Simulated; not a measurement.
What PBE and CCSD(T) cost for TaS2

TaS2 has 3 atoms, and is taken here as neutral and with spin multiplicity 4, which need not be its ground state. A run at the CCSD(T)/def2-TZVPP level (140 basis functions) took 11 s, on 4 threads of an Arm Neoverse V2, building on an earlier run. Every run below took under a minute.

Neighbour distances: Ta–S 2.22 Å. Single points, run with an electronic-structure code. Settings: unrestricted; core potential; started from an earlier run. Each run used 4 threads of an Arm Neoverse V2.

Method      Basis                       Energy (hartree)  Correlation energy (hartree)  Wall time  Notes
PBE-D4      def2-TZVP (114 functions)   −853.10807        –                             1.7 s      no search from other starts
revPBE-D4   def2-TZVP (114 functions)   −853.34071        –                             1.6 s      no search from other starts
B97M-V      def2-TZVP (114 functions)   −853.19835        –                             18 s       no search from other starts
r²SCAN-D4   def2-TZVP (114 functions)   −853.38641        –                             9.0 s      no search from other starts
PBE0-D4     def2-TZVP (114 functions)   −853.11594        –                             6.0 s
r²SCAN0-D4  def2-TZVP (114 functions)   −853.31807        –                             11 s       no search from other starts
B2PLYP      def2-TZVP (114 functions)   −853.01854        –                             3.5 s      10 frozen orbitals; no search from other starts
MP2         def2-TZVP (114 functions)   −852.08922        −0.60898                      1.0 s      10 frozen orbitals; no search from other starts
RPA@PBE     def2-TZVP (114 functions)   −852.40262        −0.98555                      2.2 s      10 frozen orbitals; no search from other starts
CCSD(T)     def2-TZVPP (140 functions)  −852.21422        −0.73066                      11 s       10 frozen orbitals; no search from other starts

No ratio to PBE-D4/def2-TZVP is drawn for the higher levels, because of different settings or a start from an earlier run. ⟨S²⟩ of the unrestricted determinant reaches 3.91, against 3.75 for a pure spin state.

The CCSD(T)/def2-TZVPP run was launched with:
    dft run in.yaml --threads 4 --pin off --events-out ev --progress --plain --max-ram 3916MiB

Each time is the wall time of a single run on a host shared with other jobs, which makes it rough. The times of the program are those of a development build of December 2026. Unless noted, its times include a search for a lower state from other starts. The results hold for the settings shown, and need not be converged.
